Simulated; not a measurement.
# Timings for C3H5Se: LDA, CCSD(T) and more

C3H5Se (SMILES C=CC[Se]) has 9 atoms, and is taken here as neutral and with spin multiplicity 2. A run at the CCSD(T)/def2-TZVPP level (211 basis functions) finished in 7.9 min, on 4 threads of an Arm Neoverse V1. Every run below took under ten minutes.

Neighbour distances: C–Se 1.95 Å, C–C 1.33 to 1.48 Å, C–H 1.08 to 1.10 Å. Single points, computed with an electronic-structure code. Settings: unrestricted. Each one ran with 4 threads of an Arm Neoverse V1.

| Method | Basis | Energy (hartree) | Correlation energy (hartree) | Dipole (D) | Wall time | Notes |
| --- | --- | --- | --- | --- | --- | --- |
| LDA | def2-TZVPP (211 functions) | −2514.32906 | – | – | 5.5 s |  |
| BLYP-D4 | def2-TZVPP (211 functions) | −2518.86073 | – | – | 11 s |  |
| B97M-V | def2-TZVPP (211 functions) | −2518.43227 | – | – | 42 s |  |
| r²SCAN-D4 | def2-TZVPP (211 functions) | −2518.78279 | – | 1.43 | 28 s | also forces |
| BHLYP-D4 | def2-TZVPP (211 functions) | −2518.79056 | – | – | 15 s |  |
| HSE06-D4 | def2-TZVPP (211 functions) | −2518.43807 | – | – | 17 s |  |
| PBE0-D4 | def2-TZVPP (211 functions) | −2518.44247 | – | – | 13 s |  |
| PBE-QIDH | def2-TZVPP (211 functions) | −2518.09976 | – | – | 19 s | 12 frozen orbitals |
| MP2 | def2-QZVPP (410 functions) | −2517.48886 | −1.07057 | – | 2.0 min | 12 frozen orbitals |
| RPA@PBE | def2-TZVPP (211 functions) | −2517.52172 | −1.20381 | – | 14 s | 12 frozen orbitals |
| CCSD(T) | def2-TZVPP (211 functions) | −2517.17122 | −0.80564 | – | 7.9 min | 12 frozen orbitals |

No ratio to LDA/def2-TZVPP is drawn for the higher levels, because of different settings or searches for a lower state.

The CCSD(T)/def2-TZVPP run was launched with `dft run in.yaml --threads 4 --pin off --events-out ev --progress --plain --max-ram 10444MiB`.

Times are wall-clock times, each measured once on a host shared with other jobs, which makes it rough. The times of the program are those of a development build of December 2026. Unless noted, its times include a search for a lower state from other starts. The results hold for the settings shown, and need not be converged.
